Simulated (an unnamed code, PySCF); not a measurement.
What PBE and CCSD(T) cost for CH6BeSi

CH6BeSi has 9 atoms, and is taken here as neutral and with spin multiplicity 1. A run at the CCSD(T)/def2-TZVPD level (156 basis functions) finished in 19 s in the unnamed code, on 4 threads of an Intel Xeon at 2.5 GHz, building on an earlier run.

Neighbour distances: Be–Si 2.19 Å, Be–C 1.67 Å, Si–H 1.49 Å, C–H 1.10 Å. Single points, computed with the unnamed code. Each run used 4 threads of an Intel Xeon at 2.5 GHz.

Method     Basis                       Energy (hartree)  Correlation energy (hartree)  HOMO–LUMO gap (eV)  Wall time  Notes
LDA        def2-TZVP (123 functions)   −344.16065        –                             4.70                2.1 s      no search from other starts; started from an earlier run
PBE-D4     def2-TZVP (123 functions)   −345.71101        –                             4.80                2.5 s      no search from other starts; started from an earlier run
r²SCAN-D4  def2-TZVP (123 functions)   −345.89208        –                             5.35                3.8 s      no search from other starts; started from an earlier run
HF         def2-TZVP (123 functions)   −344.94418        –                             11.91               1.2 s      no search from other starts; started from an earlier run
BHLYP-D4   def2-TZVP (123 functions)   −345.93576        –                             8.66                2.5 s      no search from other starts; started from an earlier run
HSE06-D4   def2-TZVP (123 functions)   −345.74728        –                             5.99                2.1 s      no search from other starts; started from an earlier run
ωB97M-V    def2-TZVP (123 functions)   −345.88766        –                             10.51               5.5 s      no search from other starts; started from an earlier run
PBE0-DH    6-31G (43 functions)        −345.62887        –                             –                   7.0 s      6 frozen orbitals; also forces
MP2        def2-TZVP (123 functions)   −345.30632        −0.36213                      –                   1.6 s      6 frozen orbitals; no search from other starts; started from an earlier run
RPA@PBE    def2-TZVP (123 functions)   −345.61052        −0.69588                      –                   3.7 s      6 frozen orbitals; no search from other starts; started from an earlier run
CCSD(T)    def2-TZVPD (156 functions)  −345.37683        −0.43213                      –                   19 s       6 frozen orbitals; no search from other starts; started from an earlier run

No ratio to PBE-D4/def2-TZVP is drawn for the higher levels, because of different settings or a start from an earlier run.

Another geometry was used too. Neighbour distances: Be–Si 2.22 Å, Be–C 1.69 Å, Si–H 1.51 Å, C–H 1.10 Å. Single point, computed with PySCF 2.14.0. Settings: pcseg-0 (40 functions); density fitting with def2-universal-jkfit. G₀W₀@PW91 result: HOMO–LUMO gap 10.99 eV.

The GW gap is that between quasiparticle levels.

The CCSD(T)/def2-TZVPD run was launched with:
    dft run in.yaml --threads 4 --pin off --events-out ev --progress --plain --max-ram 3916MiB

Times are wall-clock times, each measured once on a host shared with other jobs, which makes it rough. The unnamed code was a development build of December 2026, and later builds may differ in speed. Unless noted, its times include a search for a lower state from other starts. Results belong to these settings; their convergence is not shown here.
